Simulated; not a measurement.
# CH4AlO at 6 levels of theory: results, times and hardware

CH4AlO has 7 atoms, and is taken here as neutral and with spin multiplicity 2. A run at the CCSD(T)/def2-TZVPP level (160 basis functions) needed 67 s, on 2 threads of an Arm Neoverse V2. Every run below took under five minutes.

Neighbour distances include: Al–O 2.01 Å, Al–C 1.96 Å, C–O 1.51 Å, Al–H 1.61 Å. Single points, run with an electronic-structure code. Settings: def2-TZVPP (160 functions); unrestricted. Each run used 2 threads of an Arm Neoverse V2.

| Method | Energy (hartree) | Correlation energy (hartree) | Wall time | Notes |
| --- | --- | --- | --- | --- |
| PBE-D4 | −357.88273 | – | 2.6 s |  |
| r²SCAN-D4 | −358.06489 | – | 6.5 s |  |
| B3LYP-D4 | −358.18484 | – | 3.3 s |  |
| PBE0-D4 | −357.91015 | – | 3.0 s |  |
| ωB97M-V | −358.08256 | – | 11 s |  |
| CCSD(T) | −357.49640 | −0.52296 | 67 s | 7 frozen orbitals |

No ratio to PBE-D4 is drawn for the higher levels, because of different settings or searches for a lower state.

The CCSD(T) run was launched with `dft run in.yaml --threads 2 --pin off --events-out ev --progress --plain --max-ram 4352MiB`.

Each time is the wall time of a single run on a host shared with other jobs, which makes it rough. The program was a development build of December 2026, and later builds may differ in speed. Unless noted, its times include a search for a lower state from other starts. Results belong to these settings; their convergence is not shown here.
